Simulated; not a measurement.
CH8AlNSSi at 8 levels of theory: results, times and hardware

CH8AlNSSi (SMILES CS[SiH2][AlH][NH2]) has 13 atoms, and is taken here as neutral and with spin multiplicity 1. A run at the CCSD(T)/def2-TZVPP level (300 basis functions) finished in 5.1 min, on 4 threads of an Arm Neoverse V2. Every run below took under ten minutes.

Neighbour distances include: Si–S 2.15 Å, Al–Si 2.45 Å, C–S 1.81 Å, Al–N 1.77 Å. Single points, computed with an electronic-structure code. Each run used 4 threads of an Arm Neoverse V2.

Method     Basis                       Energy (hartree)  Correlation energy (hartree)  HOMO–LUMO gap (eV)  Dipole (D)  Wall time  Notes
PBE-D4     def2-TZVPP (300 functions)  −1027.33329       –                             3.31                2.75        3.8 s      also forces
r²SCAN-D4  def2-TZVPP (300 functions)  −1027.77631       –                             3.74                2.82        8.0 s      also forces
PBE0-D4    def2-TZVPP (300 functions)  −1027.42995       –                             5.16                –           5.5 s
ωB97M-V    def2-TZVPP (300 functions)  −1027.79407       –                             8.86                2.73        20 s       also forces
ωB97X-V    def2-TZVPP (300 functions)  −1027.73716       –                             9.30                –           13 s
B2PLYP     def2-TZVPP (300 functions)  −1027.45975       –                             –                   –           9.0 s      17 frozen orbitals
MP2        def2-QZVPP (564 functions)  −1026.34806       −0.83192                      –                   –           48 s       17 frozen orbitals
CCSD(T)    def2-TZVPP (300 functions)  −1026.35690       −0.87285                      –                   –           5.1 min    17 frozen orbitals

With matching settings and hardware, r²SCAN-D4/def2-TZVPP took about 2.1 times as long as PBE-D4/def2-TZVPP, and ωB97M-V/def2-TZVPP about 5.2 times. No ratio to PBE-D4/def2-TZVPP is drawn for the other higher levels, since the runs differ in settings.

The CCSD(T)/def2-TZVPP run was launched with:
    dft run in.yaml --threads 4 --pin off --events-out ev --progress --plain --max-ram 10444MiB

Each time is the wall time of a single run on a shared host, where other jobs can slow it. The program was a development build of December 2026, and later builds may differ in speed. Unless noted, its times include a search for a lower state from other starts. The results hold for the settings shown, and need not be converged.
